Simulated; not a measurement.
# How long does HSE06 take for Y31HfN32?

The system is a supercell of composition Y31HfN32. A run at the HSE06 level (64 atoms, 1×1×1 shifted k mesh) took 65 s, on one NVIDIA GB300 GPU and 8 threads of an Arm Neoverse V2. Every run below took under five minutes.

Cell: 64 atoms, edges of 9.713 Å, angles of 90°, 14.32 Å³ per atom. Single points with forces, populations and analysis of states, computed with an electronic-structure code. Settings: a 1×1×1 shifted k mesh; spin-polarised; symmetry off. Each run used one NVIDIA GB300 GPU and 8 threads of an Arm Neoverse V2.

| Method | Basis | Gap (eV) | Largest force (eV/Å) | Net moment (μB) | Wall time |
| --- | --- | --- | --- | --- | --- |
| r²SCAN | PAW, 500 eV | 0.04 | 0.053 | 0.82 | 9.6 s |
| HSE06 | PAW, 420 eV | 0.28 | 0.057 | 1.00 | 65 s |

No ratio is drawn from the two times, since the runs differ in settings. At one k point in this cell, the results of HSE06 may be off.

The HSE06 run was launched with `dft run in.yaml --threads 8 --pin off --max-ram 118750MiB --runs-dir r --events-out ev --progress --plain --backend cuda --devices 0,`.

Times are wall-clock times, each measured once on a host shared with other jobs, which makes it rough. Other jobs may have used the GPU too. The times of the program are those of a development build of December 2026. With spin, its times can include a search for a lower state. Gaps lie between the cell's highest filled and lowest empty level on the k mesh. Some runs may not have reached the lowest state. The results hold for the settings shown, and need not be converged.
